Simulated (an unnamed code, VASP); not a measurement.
How long does HSE06 take for PtS2?

The system is a crystal of composition PtS2. A run at the HSE06 level (3 atoms, 4×4×4 k mesh) finished in 28 min in VASP, with 1 MPI rank on an Intel Xeon 6975P-C (Granite Rapids).

Cell: 3 atoms, space group R3m, edges of 5.477 Å, angles of 37°, 17.80 Å³ per atom. Single points with forces and stress, run with VASP 6.6.1. Settings: plane waves to 520 eV with PAW (Pt, S); no spin polarisation. Hardware for each run: 1 MPI rank on an Intel Xeon 6975P-C (Granite Rapids).

Method  k mesh  Gap (eV)  Pressure (GPa)  Largest force (eV/Å)  Wall time
PBE     6×6×6   none      3.0             0.197                 28 s
r²SCAN  6×6×6   none      1.2             0.052                 1.9 min
HSE06   4×4×4   none      −1.4            0.508                 28 min

At the same numerical settings on the same kind of machine, r²SCAN took about 4.1 times as long as PBE. No ratio to PBE is drawn for HSE06, since the runs differ in settings. The times of r²SCAN and HSE06 include a first step with PBE, which took 20 s and 14 s.

Starting cell: 3 atoms, space group R3m, edges of 5.324 Å, angles of 37.9°, 17.06 Å³ per atom. Relaxation of cell and atoms, run with the unnamed code. Settings: plane waves to 500 eV with PAW; an 8×8×8 k mesh; no spin polarisation. r²SCAN+rVV10 result: relaxed volume 17.81 Å³/atom, no gap.

Each step of the HSE06 run was launched with:
    mpirun -np 1 vasp_std > vasp.out

Times are wall-clock times, each measured once on a host shared with other jobs, which makes it rough. The 4×4×4 mesh is coarse, and a denser one would cost more. Results belong to these settings; their convergence is not shown here.
